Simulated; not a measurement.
# C2H3CuOS at 3 levels of theory: results, times and hardware

C2H3CuOS has 8 atoms, and is taken here with a charge of +1 and with spin multiplicity 2. A run at the PBE0-D4/def2-TZVP level (193 basis functions) finished in 2.2 s, on 4 threads of an AMD EPYC 9R45 (Zen 5), building on an earlier run. Every run below took under ten seconds.

Neighbour distances include: Cu–S 2.13 Å, Cu–C 1.79 Å, C–S 1.84 Å, C–O 1.14 Å. Single points, run with an electronic-structure code. Settings: def2-TZVP (193 functions); unrestricted; no search from other starts; started from an earlier run. Each one ran with 4 threads of an AMD EPYC 9R45 (Zen 5).

| Method | Energy (hartree) | Wall time |
| --- | --- | --- |
| PBE-D4 | −2191.20631 | 1.2 s |
| r²SCAN-D4 | −2191.66990 | 2.5 s |
| PBE0-D4 | −2191.22662 | 2.2 s |

No ratio to PBE-D4 is drawn for r²SCAN-D4 or PBE0-D4, because of a start from an earlier run.

The PBE0-D4 run was launched with `dft run in.yaml --threads 4 --pin off --events-out ev --progress --plain --max-ram 3916MiB`.

Times are wall-clock times, each measured once on a shared host, where other jobs can slow it. The times of the program are those of a development build of December 2026. Results belong to these settings; their convergence is not shown here.
